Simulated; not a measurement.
# What HF and r²SCAN cost for AlSi2NH

AlSi2NH (SMILES [NH-][Al+][Si]#[Si-]) has 5 atoms, and is taken here with a charge of −1 and with spin multiplicity 1. A run at the r²SCAN-D4/def2-SVPD level (100 basis functions) finished in 2.3 s, on 1 thread of an Intel Xeon at 2.7 GHz. Every run below took under ten seconds.

Neighbour distances: Si–Si 2.12 Å, Al–Si 2.36 Å, Al–N 1.71 Å, N–H 1.02 Å. Single points, run with an electronic-structure code. Each one ran with 1 thread of an Intel Xeon at 2.7 GHz.

| Method | Basis | Energy (hartree) | HOMO–LUMO gap (eV) | Wall time | Notes |
| --- | --- | --- | --- | --- | --- |
| r²SCAN-D4 | def2-SVPD (100 functions) | −876.34036 | 2.10 | 2.3 s | no search from other starts |
| HF | STO-3G (33 functions) | −864.06346 | – | 0.28 s |  |

No ratio is drawn from the two times, since the runs differ in settings.

The r²SCAN-D4/def2-SVPD run was launched with `dft run input.yaml --threads 1 --pin off --max-ram 2610MiB --events-out events.jsonl --progress --plain --runs-dir runs`.

Times are wall-clock times, each measured once on a host shared with other jobs, which makes it rough. The program was a development build of December 2026, and later builds may differ in speed. Unless noted, its times include a search for a lower state from other starts. The results hold for the settings shown, and need not be converged.
